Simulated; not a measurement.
Timings for TiHO2: PBE, CCSDT(Q) and more

TiHO2 has 4 atoms, and is taken here as neutral and with spin multiplicity 6, which need not be its ground state. A run at the CCSDT(Q)/def2-SVP level (64 basis functions) needed 2.9 min, on one NVIDIA H100 GPU and 2 threads of an AMD EPYC 7R13 (Zen 3). Every run below took under five minutes.

Neighbour distances: Ti–O 1.82 Å, Ti–H 1.75 Å. Single points, computed with an electronic-structure code. Settings: def2-SVP (64 functions); unrestricted.

Method    Energy (hartree)  Correlation energy (hartree)  Wall time  Hardware                                            Notes
PBE       −999.64276        –                             24 s       1 thread, AMD EPYC 7R13 (Zen 3)
r²SCAN    −999.92314        –                             77 s       1 thread, AMD EPYC 7R13 (Zen 3)
HF        −998.32667        –                             13 s       1 thread, AMD EPYC 7R13 (Zen 3)
B3LYP     −1000.03047       –                             45 s       1 thread, AMD EPYC 7R13 (Zen 3)
PBE0      −999.65337        –                             41 s       1 thread, AMD EPYC 7R13 (Zen 3)
ωB97M-V   −999.89664        –                             1.8 min    1 thread, AMD EPYC 7R13 (Zen 3)
B2PLYP    −999.61964        –                             33 s       1 thread, AMD EPYC 7R13 (Zen 3)                     11 frozen orbitals
RPA@PBE   −998.90695        −0.75891                      22 s       1 thread, AMD EPYC 7R13 (Zen 3)                     11 frozen orbitals
CCSD(T)   −998.70559        −0.37892                      97 s       1 thread, AMD EPYC 7R13 (Zen 3)                     11 frozen orbitals
CCSDT(Q)  −998.70897        −0.38230                      2.9 min    1 × NVIDIA H100 + 2 threads, AMD EPYC 7R13 (Zen 3)  11 frozen orbitals

No ratio to PBE is drawn for the higher levels, because of different hardware or searches for a lower state. CCSDT(Q) lies 3.38 millihartree below CCSD(T).

The CCSDT(Q) run was launched with:
    dft run in.yaml --threads 2 --pin off --events-out ev --progress --plain --max-ram 24576MiB --backend cuda --devices 0, --max-vram 18GiB

Times are wall-clock times, each measured once on a host shared with other jobs, which makes it rough. Other jobs may have used the GPU too. The times of the program are those of a development build of December 2026. Unless noted, its times include a search for a lower state from other starts. The results hold for the settings shown, and need not be converged.
